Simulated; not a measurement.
The cost of calculations on HSF

HSF has 3 atoms, and is taken here as neutral and with spin multiplicity 3, which need not be its ground state. A run at the CCSD(T)/def2-QZVPP level (157 basis functions) took 21 s, on 4 threads of an Arm Neoverse N1. Every run below took under a minute.

Neighbour distances: S–F 1.62 Å, S–H 1.35 Å. Single points, computed with an electronic-structure code. Settings: unrestricted.

Method    Basis                       Energy (hartree)  Correlation energy (hartree)  Wall time  Hardware                                            Notes
PBE       cc-pVDZ (37 functions)      −498.21291        –                             0.66 s     1 thread, Arm Neoverse V1
revPBE    cc-pVDZ (37 functions)      −498.37398        –                             0.66 s     1 thread, Arm Neoverse V1
r²SCAN    cc-pVDZ (37 functions)      −498.40875        –                             2.0 s      1 thread, Arm Neoverse V1
HF        cc-pVDZ (37 functions)      −497.39605        –                             0.74 s     1 thread, Arm Neoverse V1
B3LYP     cc-pVDZ (37 functions)      −498.49089        –                             1.0 s      1 thread, Arm Neoverse V1
PBE0      cc-pVDZ (37 functions)      −498.24187        –                             0.99 s     1 thread, Arm Neoverse V1
ωB97M-V   cc-pVDZ (37 functions)      −498.41838        –                             4.6 s      1 thread, Arm Neoverse V1
B2PLYP    cc-pVDZ (37 functions)      −498.25780        –                             1.2 s      1 thread, Arm Neoverse V1                           6 frozen orbitals
RPA@PBE   cc-pVDZ (37 functions)      −497.86718        −0.49868                      0.93 s     1 thread, Arm Neoverse V1                           6 frozen orbitals
CCSD(T)   cc-pVDZ (37 functions)      −497.73034        −0.33428                      1.4 s      1 thread, Arm Neoverse V1                           6 frozen orbitals
CCSD(T)   def2-TZVPP (87 functions)   −497.92165        −0.44993                      9.5 s      1 × NVIDIA H100 + 2 threads, AMD EPYC 7R13 (Zen 3)  6 frozen orbitals
CCSD(T)   def2-QZVPP (157 functions)  −497.97921        −0.48928                      21 s       4 threads, Arm Neoverse N1                          6 frozen orbitals
CCSDT(Q)  cc-pVDZ (37 functions)      −497.73181        −0.33575                      17 s       1 thread, Arm Neoverse V1                           6 frozen orbitals

No ratio to PBE/cc-pVDZ is drawn for the higher levels, because of different hardware or settings or searches for a lower state. CCSDT(Q)/cc-pVDZ lies 1.47 millihartree below CCSD(T)/cc-pVDZ.

The CCSD(T)/def2-QZVPP run was launched with:
    dft run in.yaml --threads 4 --pin off --events-out ev --progress --plain --max-ram 9574MiB

Times are wall-clock times, each measured once on a host shared with other jobs, which makes it rough. Other jobs may have used the GPU too. The times of the program are those of a development build of December 2026. Unless noted, its times include a search for a lower state from other starts. The results hold for the settings shown, and need not be converged.
